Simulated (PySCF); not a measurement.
# CH3BrMgO at 2 levels of theory: results, times and hardware

The system is CH3BrMgO in a periodic box. A run at the G₀W₀@PBE0 level (7 atoms, 1×1×1 k mesh) needed 99 s in PySCF, on 2 threads of an Arm Neoverse V2, building on an earlier run. Every run below took under five minutes.

Cell: 7 atoms, edges of 14.000, 15.000 and 11.000 Å, angles of 90°. Single points, run with PySCF 2.14.0. Settings: Gaussian basis pob-tzvp-rev2 (all-electron); a 1×1×1 k mesh; no spin polarisation; integrals read from an earlier run. Each one ran with 2 threads of an Arm Neoverse V2.

| Method | Gap (eV) | Correlation energy (eV/atom) | Wall time | Notes |
| --- | --- | --- | --- | --- |
| RPA@PBE | – | −4.001 | 72 s | 12 frozen bands; time includes a second solve with a finite-size correction |
| G₀W₀@PBE0 | 12.08 | – | 99 s | 12 frozen bands |

No cost ratio is given, because of a start from an earlier run. The 12.08 eV of G₀W₀@PBE0 is a quasiparticle gap; its starting point has 7.78 eV.

The G₀W₀@PBE0 run was launched with `OMP_NUM_THREADS=2 python -u run.py > log`.

Each time is the wall time of a single run on a shared host, where other jobs can slow it. Gaps lie between the cell's highest filled and lowest empty level on the k mesh. The results hold for the settings shown, and need not be converged.
